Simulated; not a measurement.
# The cost of calculations on CH3ClFInO

CH3ClFInO (SMILES C[O][In]([F])[Cl]) has 8 atoms, and is taken here as neutral and with spin multiplicity 1. A run at the CCSD(T)/def2-TZVPP level (227 basis functions) took 2.9 min, on 4 threads of an Arm Neoverse V1. Every run below took under five minutes.

Neighbour distances include: In–Cl 2.28 Å, In–F 1.94 Å, In–O 1.95 Å, C–O 1.41 Å. Single points, computed with an electronic-structure code. Settings: core potential. Each run used 4 threads of an Arm Neoverse V1.

| Method | Basis | Energy (hartree) | Correlation energy (hartree) | HOMO–LUMO gap (eV) | Dipole (D) | Wall time | Notes |
| --- | --- | --- | --- | --- | --- | --- | --- |
| LDA | def2-TZVPP (227 functions) | −862.14988 | – | 3.11 | – | 1.1 s |  |
| revPBE-D4 | def2-TZVPP (227 functions) | −865.40960 | – | 3.34 | – | 1.9 s |  |
| B97M-V | def2-TZVPP (227 functions) | −865.32476 | – | 3.79 | – | 9.5 s |  |
| r²SCAN-D4 | def2-TZVPP (227 functions) | −865.44199 | – | 3.78 | 1.62 | 4.8 s | also forces |
| CAM-B3LYP-D4 | def2-TZVPP (227 functions) | −865.43082 | – | 8.12 | – | 3.3 s |  |
| HSE06-D4 | def2-TZVPP (227 functions) | −865.10880 | – | 4.92 | – | 2.9 s |  |
| PBE0-D4 | def2-TZVPP (227 functions) | −865.12761 | – | 5.70 | – | 2.7 s |  |
| B2PLYP | def2-TZVPP (227 functions) | −865.02199 | – | – | – | 5.5 s | 12 frozen orbitals |
| MP2 | def2-QZVPP (413 functions) | −864.23229 | −1.39254 | – | – | 15 s | 12 frozen orbitals |
| RPA@PBE | def2-TZVPP (227 functions) | −864.45603 | −1.72314 | – | – | 5.5 s | 12 frozen orbitals |
| CCSD(T) | def2-TZVPP (227 functions) | −864.00235 | −1.18798 | – | – | 2.9 min | 12 frozen orbitals |

With matching settings and hardware, B2PLYP/def2-TZVPP took about 4.8 times as long as LDA/def2-TZVPP, RPA@PBE/def2-TZVPP about 4.8 times and CCSD(T)/def2-TZVPP about 150 times. No ratio to LDA/def2-TZVPP is drawn for r²SCAN-D4/def2-TZVPP or MP2/def2-QZVPP, since the runs differ in settings.

The CCSD(T)/def2-TZVPP run was launched with `dft run in.yaml --threads 4 --pin off --events-out ev --progress --plain --max-ram 10444MiB`.

Times are wall-clock times, each measured once on a shared host, where other jobs can slow it. The program was a development build of December 2026, and later builds may differ in speed. Unless noted, its times include a search for a lower state from other starts. Results belong to these settings; their convergence is not shown here.
